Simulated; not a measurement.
# Pd3Ag at 9 levels of theory: results, times and hardware

Pd3Ag has 4 atoms, and is taken here as neutral and with spin multiplicity 2. A run at the RPA@PBE/def2-TZVP level (160 basis functions) finished in 14 s, on 4 threads of an Arm Neoverse V1, building on an earlier run. Every run below took under a minute.

Neighbour distances: Pd–Ag 2.71 Å, Pd–Pd 2.59 Å. Single points, run with an electronic-structure code. Settings: unrestricted; no search from other starts. Hardware for each run: 4 threads of an Arm Neoverse V1.

| Method | Basis | Energy (hartree) | Correlation energy (hartree) | Wall time | Notes |
| --- | --- | --- | --- | --- | --- |
| PBE-D4 | def2-TZVP (160 functions) | −530.88465 | – | 6.5 s | core potential; started from an earlier run |
| revPBE-D4 | def2-TZVP (160 functions) | −531.05736 | – | 7.0 s | core potential; started from an earlier run |
| r²SCAN-D4 | def2-TZVP (160 functions) | −530.97325 | – | 14 s | core potential; started from an earlier run |
| HF | STO-3G (108 functions) | −19814.72817 | – | 55 s |  |
| B3LYP-D4 | def2-TZVP (160 functions) | −530.97847 | – | 11 s | core potential; started from an earlier run |
| BHLYP-D4 | def2-TZVP (160 functions) | −530.32393 | – | 19 s | core potential; started from an earlier run |
| CAM-B3LYP-D4 | def2-TZVP (160 functions) | −530.60659 | – | 28 s | core potential; started from an earlier run |
| MP2 | def2-TZVP (160 functions) | −529.21155 | −1.96652 | 11 s | no frozen orbitals; core potential; started from an earlier run |
| RPA@PBE | def2-TZVP (160 functions) | −529.72889 | −2.61524 | 14 s | no frozen orbitals; core potential; started from an earlier run |

No ratio to PBE-D4/def2-TZVP is drawn for the higher levels, because of a start from an earlier run. ⟨S²⟩ of the unrestricted determinant reaches 5.14, against 0.75 for a pure spin state.

The RPA@PBE/def2-TZVP run was launched with `dft run in.yaml --threads 4 --pin off --events-out ev --progress --plain --max-ram 3916MiB`.

Times are wall-clock times, each measured once on a host shared with other jobs, which makes it rough. The program was a development build of December 2026, and later builds may differ in speed. Results belong to these settings; their convergence is not shown here.
